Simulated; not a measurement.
# The cost of calculations on MgAlNO2

MgAlNO2 has 5 atoms, and is taken here as neutral and with spin multiplicity 1. A run at the r²SCAN-D4/def2-SVP level (78 basis functions) finished in 3.6 s, on 1 thread of an Arm Neoverse V2. Every run below took under ten seconds.

Neighbour distances include: Mg–Al 2.64 Å, Al–O 1.64 to 1.80 Å, Al–N 1.90 Å, Mg–O 1.96 to 2.47 Å. Single points, run with an electronic-structure code. Each run used 1 thread of an Arm Neoverse V2.
- r²SCAN-D4 (def2-SVP, 78 functions; no search from other starts): 3.6 s; energy −647.17345 hartree
- HF (STO-3G, 33 functions): 0.36 s; energy −637.37254 hartree

No cost ratio is given, since the runs differ in settings.

The r²SCAN-D4/def2-SVP run was launched with `dft run input.yaml --threads 1 --pin off --max-ram 2610MiB --events-out events.jsonl --progress --plain --runs-dir runs`.

Each time is the wall time of a single run on a shared host, where other jobs can slow it. The times of the program are those of a development build of December 2026. Unless noted, its times include a search for a lower state from other starts. Results belong to these settings; their convergence is not shown here.
